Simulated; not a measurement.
# GaAlP2: results and run times by method

The system is a crystal of composition GaAlP2. A run at the HSE06 level (4 atoms, 4×4×2 k mesh) needed 38 s, on 4 threads of an Arm Neoverse N1.

Cell: 4 atoms, space group P4/mmm, edges of 3.618, 3.618 and 5.028 Å, angles of 90°, 16.45 Å³ per atom. Single points, computed with an electronic-structure code. Settings: no spin polarisation.

| Method | Basis | k mesh | Gap (eV) | Pressure (GPa) | Wall time | Hardware | Notes |
| --- | --- | --- | --- | --- | --- | --- | --- |
| PBE | PAW, 420 eV | 6×6×4 | none | 1.9 | 1.6 s | 4 threads, Arm Neoverse N1 | also forces and stress |
| r²SCAN | PAW, 500 eV | 6×6×4 | none | – | 5.7 s | 4 threads, Arm Neoverse V1 | also bands on a path and Wannier functions |
| HSE06 | PAW, 420 eV | 4×4×2 | none | 0.1 | 38 s | 4 threads, Arm Neoverse N1 | also forces, stress and fields on a grid |

No ratio to PBE is drawn for r²SCAN or HSE06, since the runs differ in hardware or settings.

The HSE06 run was launched with `dft run input.yaml --threads 4 --pin off --max-ram 3686MiB --backend cpu --events-out ev --progress --plain --runs-dir out`.

Each time is the wall time of a single run on a shared host, where other jobs can slow it. The times of the program are those of a development build of December 2026. The 4×4×2 mesh is coarse, and a denser one would cost more. Results belong to these settings; their convergence is not shown here.
